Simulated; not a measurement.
# The cost of calculations on SnSiH4F

SnSiH4F (SMILES [F][SnH][SiH3]) has 7 atoms, and is taken here as neutral and with spin multiplicity 4, which need not be its ground state. A run at the CCSD/def2-SVPD level (111 basis functions) took 3.8 min, on 1 thread of an Arm Neoverse V2. Every run below took under five minutes.

Neighbour distances: Sn–Si 2.60 Å, Sn–F 1.94 Å, Sn–H 1.73 Å, Si–H 1.48 to 1.49 Å. Single points, run with an electronic-structure code. Settings: def2-SVPD (111 functions); unrestricted; core potential. Hardware for each run: 1 thread of an Arm Neoverse V2.
- PBE: 22 s; energy −605.42612 hartree
- revPBE: 22 s; energy −605.63512 hartree
- HF: 20 s; energy −603.68681 hartree
- MP2 (10 frozen orbitals): 18 s; energy −604.09099 hartree, correlation energy −0.40418 hartree
- CCSD (10 frozen orbitals): 3.8 min; energy −604.13158 hartree, correlation energy −0.44477 hartree

No ratio to PBE is drawn for MP2 or CCSD, because of different settings or searches for a lower state. MP2 gives 91 % of the correlation energy of CCSD.

Neighbour distances: Sn–Si 2.60 Å, Sn–F 1.94 Å, Sn–H 1.73 Å, Si–H 1.48 to 1.49 Å. Single point with forces, computed with an electronic-structure code. Settings: def2-SVPD (111 functions); unrestricted; core potential. B97 took 24 s on 4 threads of an Intel Xeon Platinum 8375C (Ice Lake). Result: energy −605.62164 hartree, dipole 2.80 D.

The CCSD run was launched with `dft run job.yaml --threads 1 --pin off --max-ram 2610MiB --events-out events.jsonl --progress --plain --runs-dir runs`.

Times are wall-clock times, each measured once on a host shared with other jobs, which makes it rough. The program was a development build of December 2026, and later builds may differ in speed. Unless noted, its times include a search for a lower state from other starts. Results belong to these settings; their convergence is not shown here.
